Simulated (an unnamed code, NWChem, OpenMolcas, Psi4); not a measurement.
# Timings for C3H7Br: PBE, CCSD(T) and more

C3H7Br (SMILES CCCBr) has 11 atoms, and is taken here as neutral and with spin multiplicity 1. A run at the CCSD(T)/def2-SVP level (109 basis functions) finished in 44 s in the unnamed code, on 1 thread of an AMD EPYC 9R14 (Zen 4).

Neighbour distances: C–Br 1.95 Å, C–C 1.51 to 1.52 Å, C–H 1.09 to 1.10 Å. Single points, computed with the unnamed code. Settings: def2-SVP (109 functions). Hardware for each run: 1 thread of an AMD EPYC 9R14 (Zen 4).

| Method | Energy (hartree) | Correlation energy (hartree) | HOMO–LUMO gap (eV) | Wall time | Notes |
| --- | --- | --- | --- | --- | --- |
| PBE | −2691.73367 | – | 5.73 | 6.6 s |  |
| SVWN5 | −2687.61154 | – | 5.64 | 4.5 s |  |
| r²SCAN | −2692.20819 | – | 6.30 | 11 s |  |
| HF | −2689.70029 | – | 14.93 | 3.6 s |  |
| BHLYP | −2692.20541 | – | 10.42 | 8.7 s |  |
| PBE0 | −2691.85171 | – | 8.13 | 9.0 s |  |
| ωB97M-V | −2692.07198 | – | 12.53 | 56 s |  |
| B2PLYP | −2691.74750 | – | – | 12 s | 12 frozen orbitals |
| MP2 | −2690.36798 | −0.66769 | – | 4.5 s | 12 frozen orbitals |
| RPA@PBE | −2690.73551 | −1.06568 | – | 16 s | 12 frozen orbitals |
| CCSD(T) | −2690.43098 | −0.73069 | – | 44 s | 12 frozen orbitals |

On like hardware and at like settings, B2PLYP took about 1.9 times as long as PBE, MP2 about 0.68 times and RPA@PBE about 2.4 times. A ratio under one can come from fewer iterations or a quieter host. No ratio to PBE is drawn for CCSD(T), since the runs differ in settings. MP2 gives 91 % of the correlation energy of CCSD(T).

The geometry is the same as above. Single points, computed with Psi4 1.11. Settings: def2-SVP (109 functions).

| Method | Energy (hartree) | Correlation energy (hartree) | HOMO–LUMO gap (eV) | Dipole (D) | Hardware | Notes |
| --- | --- | --- | --- | --- | --- | --- |
| PBE | −2691.73367 | – | 5.73 | 1.90 | 1 thread, Intel Xeon 6975P-C (Granite Rapids) |  |
| r²SCAN | −2692.20817 | – | 6.29 | 2.08 | 1 thread, Intel Xeon at 2.7 GHz | also forces |
| HF | −2689.70029 | – | 14.93 | 2.26 | 1 thread, Intel Xeon Platinum 8488C (Sapphire Rapids) |  |
| HSE06 | −2691.84204 | – | 7.33 | 2.01 | 1 thread, Intel Xeon Platinum 8488C (Sapphire Rapids) |  |
| DSD-PBEP86 | −2691.14949 | – | – | – | 1 thread, AMD EPYC 7R43 (Zen 3) | 12 frozen orbitals; density fitting for correlation |
| MP2 | −2690.36798 | −0.66769 | – | – | 1 thread, Intel Xeon Platinum 8488C (Sapphire Rapids) | 12 frozen orbitals |
| MP3 | −2690.40356 | −0.70327 | – | – | 1 thread, AMD EPYC 7R43 (Zen 3) | 12 frozen orbitals |
| CCSD | −2690.41177 | −0.71148 | – | – | 1 thread, Intel Xeon Platinum 8488C (Sapphire Rapids) | 12 frozen orbitals |

No ratio to PBE is drawn for the higher levels, since the runs differ in hardware and settings. MP2 gives 94 % of the correlation energy of CCSD.

The geometry is the same as above. Single points, computed with NWChem 7.3.0. Settings: def2-SVP (109 functions).

| Method | Energy (hartree) | Correlation energy (hartree) | HOMO–LUMO gap (eV) | Dipole (D) | Hardware | Notes |
| --- | --- | --- | --- | --- | --- | --- |
| PBE | −2691.73367 | – | 5.73 | 1.90 | 1 thread, Intel Xeon Platinum 8375C (Ice Lake) | also forces |
| M06-L | −2692.18387 | – | 6.40 | 1.99 | 1 thread, AMD EPYC 9R14 (Zen 4) | also forces |
| HF | −2689.70029 | – | 14.93 | 2.26 | 1 thread, AMD EPYC 7R43 (Zen 3) | also forces |
| B3LYP | −2692.32516 | – | 7.59 | 1.93 | 1 thread, AMD EPYC 9R14 (Zen 4) | also forces |
| B2PLYP | −2691.74750 | – | – | – | 1 thread, Intel Xeon 6975P-C (Granite Rapids) | 12 frozen orbitals |
| MP2 | −2690.36798 | −0.66769 | – | – | 1 thread, Intel Xeon Platinum 8259CL (Cascade Lake) | 12 frozen orbitals; also forces |
| CCSD(T) | −2690.43098 | −0.73069 | – | – | 1 thread, Intel Xeon at 2.5 GHz (Skylake/Cascade Lake) | 12 frozen orbitals |

MP2 gives 91 % of the correlation energy of CCSD(T).

The geometry is the same as above. Single points, run with OpenMolcas 26.06. Settings: def2-SVP (109 functions). Each one ran with 1 thread of an Arm Neoverse V2.

| Method | Energy (hartree) | Correlation energy (hartree) | HOMO–LUMO gap (eV) | Dipole (D) | Notes |
| --- | --- | --- | --- | --- | --- |
| PBE | −2691.73367 | – | 5.73 | 1.90 | also forces |
| r²SCAN | −2692.20823 | – | 6.29 | 2.08 | also forces |
| HF | −2689.70029 | – | 14.93 | 2.26 | also forces |
| B3LYP | −2692.32516 | – | 7.59 | 1.93 | also forces |
| B2PLYP | −2691.74750 | – | – | – | 12 frozen orbitals |
| MP2 | −2690.36798 | −0.66769 | – | – | 12 frozen orbitals |

The CCSD(T) (unnamed code) run was launched with `dft run in.yaml --threads 1 --pin off --max-ram 3480MiB --events-out events.jsonl --progress --plain --runs-dir runs`.

Times are wall-clock times, each measured once on a shared host, where other jobs can slow it. The times of the unnamed code are those of a development build of December 2026. Unless noted, its times include a search for a lower state from other starts. Results belong to these settings; their convergence is not shown here.
